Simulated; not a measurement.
Timings for C2H4ClSi: HF and r²SCAN

C2H4ClSi (SMILES C=[Si]([CH2-])Cl) has 8 atoms, and is taken here with a charge of −1 and with spin multiplicity 1. A run at the r²SCAN-D4/def2-SVPD level (123 basis functions) finished in 2.1 s, on 2 threads of an Arm Neoverse V2. Every run below took under ten seconds.

Neighbour distances: Si–Cl 2.20 Å, Si–C 1.78 Å, C–H 1.09 Å. Single points, run with an electronic-structure code. Each run used 2 threads of an Arm Neoverse V2.

Method     Basis                      Energy (hartree)  Wall time  Notes
r²SCAN-D4  def2-SVPD (123 functions)  −827.93857        2.1 s      no search from other starts
HF         STO-3G (32 functions)      −817.08317        0.10 s

No ratio is drawn from the two times, since the runs differ in settings.

The r²SCAN-D4/def2-SVPD run was launched with:
    dft run input.yaml --threads 2 --pin off --max-ram 4350MiB --events-out events.jsonl --progress --plain --runs-dir runs

Times are wall-clock times, each measured once on a shared host, where other jobs can slow it. The times of the program are those of a development build of December 2026. Unless noted, its times include a search for a lower state from other starts. The results hold for the settings shown, and need not be converged.
